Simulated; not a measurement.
# The cost of calculations on C2H8N2O

C2H8N2O (SMILES NCNCO) has 13 atoms, and is taken here as neutral and with spin multiplicity 1. A run at the CCSD(T)/def2-TZVPP level (267 basis functions) needed 6.1 min, on 4 threads of an Arm Neoverse N1. Every run below took under ten minutes.

Neighbour distances include: C–O 1.43 Å, C–N 1.42 to 1.46 Å, O–H 0.96 Å, N–H 1.01 Å. Single points, run with an electronic-structure code. Hardware for each run: 4 threads of an Arm Neoverse N1.

| Method | Basis | Energy (hartree) | Correlation energy (hartree) | HOMO–LUMO gap (eV) | Dipole (D) | Wall time | Notes |
| --- | --- | --- | --- | --- | --- | --- | --- |
| PBE-D4 | def2-TZVPP (267 functions) | −265.53976 | – | 5.51 | 0.67 | 4.1 s | also forces |
| r²SCAN-D4 | def2-TZVPP (267 functions) | −265.70512 | – | 6.53 | 0.67 | 8.0 s | also forces |
| PBE0-D4 | def2-TZVPP (267 functions) | −265.55669 | – | 7.83 | – | 4.5 s |  |
| ωB97M-V | def2-TZVPP (267 functions) | −265.74248 | – | 11.65 | 0.66 | 18 s | also forces |
| ωB97X-V | def2-TZVPP (267 functions) | −265.77090 | – | 12.19 | – | 12 s |  |
| B2PLYP | def2-TZVPP (267 functions) | −265.64108 | – | – | – | 9.0 s | 5 frozen orbitals |
| MP2 | def2-QZVPP (525 functions) | −265.35060 | −1.09032 | – | – | 44 s | 5 frozen orbitals |
| CCSD(T) | def2-TZVPP (267 functions) | −265.34098 | −1.09348 | – | – | 6.1 min | 5 frozen orbitals |

At the same numerical settings on the same kind of machine, r²SCAN-D4/def2-TZVPP took about 1.9 times as long as PBE-D4/def2-TZVPP, and ωB97M-V/def2-TZVPP about 4.3 times. No ratio to PBE-D4/def2-TZVPP is drawn for the other higher levels, since the runs differ in settings.

The CCSD(T)/def2-TZVPP run was launched with `dft run in.yaml --threads 4 --pin off --events-out ev --progress --plain --max-ram 10444MiB`.

Times are wall-clock times, each measured once on a shared host, where other jobs can slow it. The times of the program are those of a development build of December 2026. Unless noted, its times include a search for a lower state from other starts. Results belong to these settings; their convergence is not shown here.
